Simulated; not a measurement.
BeHf at 2 levels of theory: results, times and hardware

The system is a crystal of composition BeHf. A relaxation of cell and atoms at the r²SCAN level (2 atoms, 6×6×6 k mesh) needed 9.2 s, on 1 thread of an Arm Neoverse V1.

Starting cell: 2 atoms, space group Pm-3m, edges of 3.155 Å, angles of 90°, 15.70 Å³ per atom. Relaxations of cell and atoms, computed with an electronic-structure code. Settings: no spin polarisation.

Method  Basis        k mesh    Relaxed volume (Å³/atom)  Gap (eV)  Wall time  Hardware
PBE     PAW, 420 eV  18×18×18  15.22                     none      32 s       1 thread, Arm Neoverse V2
r²SCAN  PAW, 500 eV  6×6×6     15.17                     none      9.2 s      1 thread, Arm Neoverse V1

No ratio is drawn from the two times, since the runs differ in hardware and settings.

The r²SCAN run was launched with:
    dft run input.yaml --threads 1 --pin off --max-ram 3072MiB --backend cpu --events-out ev --progress --plain --runs-dir out

Times are wall-clock times, each measured once on a shared host, where other jobs can slow it. The times of the program are those of a development build of December 2026. The results hold for the settings shown, and need not be converged.
